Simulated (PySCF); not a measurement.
# C5H14BP at 2 levels of theory: results, times and hardware

C5H14BP (SMILES [BH3-][P+](C)(C)C1CC1) has 21 atoms, and is taken here as neutral and with spin multiplicity 1. An NMR calculation at the PBE0/pcSseg-1 level (196 basis functions) needed 32 s in PySCF, on 1 thread of an Arm Neoverse V1.

Neighbour distances include: C–P 1.81 to 1.82 Å, B–P 1.91 Å, C–C 1.49 to 1.51 Å, C–H 1.09 to 1.10 Å. NMR calculations, computed with PySCF 2.14.0 (with in-house routines). Settings: pcSseg-1 (196 functions); density fitting. Each one ran with 1 thread of an Arm Neoverse V1.
- KT3: 44 s; mean C shielding 172.7 ppm, mean H shielding 30.47 ppm, HOMO–LUMO gap 6.79 eV
- PBE0 (continuum solvent, dimethylsulfoxide; also field gradients): 32 s; mean C shielding 176.2 ppm, mean H shielding 30.40 ppm, HOMO–LUMO gap 9.56 eV

No cost ratio is given, since the runs differ in settings.

Times are wall-clock times, each measured once on a host shared with other jobs, which makes it rough. Results belong to these settings; their convergence is not shown here.
